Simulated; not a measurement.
# What r²SCAN and CCSD(T) cost for C4H6O2Si

C4H6O2Si (SMILES C=C1CC(=O)O[SiH2]1) has 13 atoms, and is taken here as neutral and with spin multiplicity 1. A run at the CCSD(T)/def2-SVP level (132 basis functions) finished in 17 s, on 4 threads of an Arm Neoverse V2. Every run below took under a minute.

Neighbour distances include: Si–O 1.71 Å, Si–C 1.88 Å, C–O 1.20 to 1.36 Å, C–C 1.34 to 1.54 Å. Single points, run with an electronic-structure code. Each one ran with 4 threads of an Arm Neoverse V2.

| Method | Basis | Energy (hartree) | Correlation energy (hartree) | Wall time | Notes |
| --- | --- | --- | --- | --- | --- |
| MP2 | def2-TZVPP (312 functions) | −595.00128 | −1.20854 | 7.2 s | 11 frozen orbitals |
| CCSD(T) | def2-SVP (132 functions) | −594.38941 | −1.05943 | 17 s | 11 frozen orbitals |

No ratio is drawn from the two times, since the runs differ in settings.

Another geometry was used too. Neighbour distances include: Si–O 1.66 Å, Si–C 1.89 Å, C–O 1.20 to 1.34 Å, C–C 1.32 to 1.52 Å. Single point, computed with an electronic-structure code. Settings: def2-SVP (132 functions); no search from other starts. r²SCAN-D4 took 1.6 s on 4 threads of an Arm Neoverse V2. Result: energy −595.48468 hartree.

The CCSD(T)/def2-SVP run was launched with `dft run input.yaml --threads 4 --pin off --max-ram 7830MiB --events-out events.jsonl --progress --plain --runs-dir runs`.

Each time is the wall time of a single run on a shared host, where other jobs can slow it. The times of the program are those of a development build of December 2026. Unless noted, its times include a search for a lower state from other starts. The results hold for the settings shown, and need not be converged.
